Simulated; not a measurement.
# Timings for C31H19F3OSe4: PBE and PBE0

C31H19F3OSe4 has 58 atoms, and is taken here with a charge of −1 and with spin multiplicity 2. A run at the PBE0-D4/def2-SVP level (713 basis functions) took 14 s, on one NVIDIA H100 GPU and 4 threads of an AMD EPYC 7R13 (Zen 3). Every run below took under a minute.

Neighbour distances include: C–Se 1.79 to 2.00 Å, C–F 1.32 to 1.35 Å, C–O 1.36 to 1.42 Å, C–C 1.34 to 1.46 Å. Single points, computed with an electronic-structure code. Settings: def2-SVP (713 functions); unrestricted; no search from other starts; density fitting. Each run used one NVIDIA H100 GPU and 4 threads of an AMD EPYC 7R13 (Zen 3).

| Method | Energy (hartree) | Wall time | Notes |
| --- | --- | --- | --- |
| PBE-D4 | −11168.06418 | 8.0 s | started from an earlier run |
| PBE0-D4 | −11168.40506 | 14 s |  |

No ratio is drawn from the two times, since the runs differ in settings. ⟨S²⟩ of the unrestricted determinant reaches 1.30, against 0.75 for a pure spin state.

The PBE0-D4 run was launched with `dft run in.yaml --threads 4 --pin off --events-out ev --progress --plain --max-ram 63488MiB --backend cuda --devices 0, --max-vram 37GiB`.

Each time is the wall time of a single run on a host shared with other jobs, which makes it rough. Other jobs may have used the GPU too. The program was a development build of December 2026, and later builds may differ in speed. Results belong to these settings; their convergence is not shown here.
